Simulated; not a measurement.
# CHF2SSi at 2 levels of theory: results, times and hardware

CHF2SSi (SMILES F[Si]1(F)[CH-]S1) has 6 atoms, and is taken here with a charge of −1 and with spin multiplicity 1. A run at the r²SCAN-D4/def2-SVPD level (125 basis functions) took 2.4 s, on 2 threads of an Arm Neoverse V2. Every run below took under ten seconds.

Neighbour distances include: Si–S 2.14 Å, Si–F 1.63 to 1.65 Å, C–S 1.99 Å, Si–C 1.81 Å. Single points, computed with an electronic-structure code. Each run used 2 threads of an Arm Neoverse V2.

| Method | Basis | Energy (hartree) | HOMO–LUMO gap (eV) | Wall time | Notes |
| --- | --- | --- | --- | --- | --- |
| r²SCAN-D4 | def2-SVPD (125 functions) | −925.65464 | 2.40 | 2.4 s | no search from other starts |
| HF | STO-3G (34 functions) | −912.61651 | – | 0.14 s |  |

No cost ratio is given, since the runs differ in settings. The highest filled level lies above zero in at least one run, where the extra charge is then held only by the finite basis.

The r²SCAN-D4/def2-SVPD run was launched with `dft run input.yaml --threads 2 --pin off --max-ram 4350MiB --events-out events.jsonl --progress --plain --runs-dir runs`.

Times are wall-clock times, each measured once on a host shared with other jobs, which makes it rough. The program was a development build of December 2026, and later builds may differ in speed. Unless noted, its times include a search for a lower state from other starts. The results hold for the settings shown, and need not be converged.
